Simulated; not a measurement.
In32P31 at 2 levels of theory: results, times and hardware

The system is a supercell of composition In32P31 with a charge of +3 per cell. A run at the HSE06 level (63 atoms, 1×1×1 shifted k mesh) finished in 53 s, on one NVIDIA H100 GPU and 4 threads of an AMD EPYC 7R13 (Zen 3). Every run below took under a minute.

Cell: 63 atoms, edges of 11.756 Å, angles of 90°, 25.79 Å³ per atom. Single point with forces, populations and analysis of states, computed with an electronic-structure code. Settings: plane waves to 420 eV with PAW; a 1×1×1 shifted k mesh; no spin polarisation; symmetry off. HSE06 took 53 s on one NVIDIA H100 GPU and 4 threads of an AMD EPYC 7R13 (Zen 3). Result: gap 1.83 eV, largest force 0.072 eV/Å.

Starting cell: 63 atoms, edges of 11.756 Å, angles of 90°, 25.79 Å³ per atom. Its atoms' positions may differ from those above. Relaxation of the atoms, run with an electronic-structure code. Further output: populations. Settings: plane waves to 420 eV with PAW; a 1×1×1 shifted k mesh; no spin polarisation; symmetry off. PBEsol took 6.5 s on one NVIDIA GB200 GPU and 8 threads of an Arm Neoverse V2. Result: gap 1.18 eV.

The HSE06 run was launched with:
    dft run in.yaml --threads 4 --pin off --max-ram 42750MiB --runs-dir r --events-out ev --progress --plain --backend cuda --devices 0, --max-vram 37GiB

Each time is the wall time of a single run on a shared host, where other jobs can slow it. Other jobs may have used the GPU too. The program was a development build of December 2026, and later builds may differ in speed. Gaps lie between the cell's highest filled and lowest empty level on the k mesh. The results hold for the settings shown, and need not be converged.
